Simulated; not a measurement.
InN2 at 11 levels of theory: results, times and hardware

InN2 has 3 atoms, and is taken here as neutral and with spin multiplicity 2. A run at the BCCD(T)/def2-SVP level (54 basis functions) finished in 2.2 s, on 1 thread of an Arm Neoverse V2.

Neighbour distances: In–N 1.94 to 2.08 Å. Single points, run with an electronic-structure code. Settings: def2-SVP (54 functions); core potential. Each run used 1 thread of an Arm Neoverse V2.

Method   Energy (hartree)  Correlation energy (hartree)  Wall time  Notes
PBE      −299.16677        –                             11 s       unrestricted
revPBE   −299.31585        –                             11 s       unrestricted
r²SCAN   −299.29527        –                             25 s       unrestricted
HF       −297.80741        –                             5.0 s      unrestricted
B3LYP    −299.34295        –                             11 s       unrestricted
PBE0     −299.14803        –                             11 s       unrestricted
ωB97M-V  −299.17917        –                             48 s       unrestricted
B2PLYP   −298.88500        –                             23 s       11 frozen orbitals; unrestricted
MP2      −298.04863        −0.24121                      8.0 s      11 frozen orbitals; unrestricted
RPA@PBE  −298.25999        −0.55214                      12 s       11 frozen orbitals; unrestricted
BCCD(T)  −298.04549        −0.36446                      2.2 s      11 frozen orbitals; restricted open-shell; no search from other starts

No ratio to PBE is drawn for the higher levels, because of different settings or searches for a lower state. ⟨S²⟩ of the unrestricted determinant reaches 2.64, against 0.75 for a pure spin state. The T1 diagnostic reaches 0.050, so coupled cluster is less dependable here than usual.

The BCCD(T) run was launched with:
    dft run in.yaml --threads 1 --pin off --events-out ev --progress --plain --max-ram 2393MiB

Times are wall-clock times, each measured once on a shared host, where other jobs can slow it. The program was a development build of December 2026, and later builds may differ in speed. Unless noted, its times include a search for a lower state from other starts. The results hold for the settings shown, and need not be converged.
